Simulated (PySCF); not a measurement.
C4H3F3: results and run times by method

C4H3F3 has 10 atoms, and is taken here with a charge of +1 and with spin multiplicity 4, which need not be its ground state. A run at the PBE0-D3(BJ)/ma-def2-TZVP level (263 basis functions) needed 61 s in PySCF, on 1 thread of an Intel Xeon at 2.5 GHz. Every run below took under five minutes.

Neighbour distances: C–F 1.35 to 1.36 Å, C–C 1.34 to 1.45 Å, C–H 1.07 to 1.09 Å. Single points, run with PySCF 2.14.0 (with in-house routines). Settings: unrestricted; density fitting. Hardware for each run: 1 thread of an Intel Xeon at 2.5 GHz.

Method       Basis                         Energy (hartree)  Wall time
BLYP-D3(BJ)  def2-SV(P) (104 functions)    −452.78199        77 s
PBE0-D3(BJ)  ma-def2-TZVP (263 functions)  −452.93255        61 s

No cost ratio is given, since the runs differ in settings.

Times are wall-clock times, each measured once on a host shared with other jobs, which makes it rough. The results hold for the settings shown, and need not be converged.
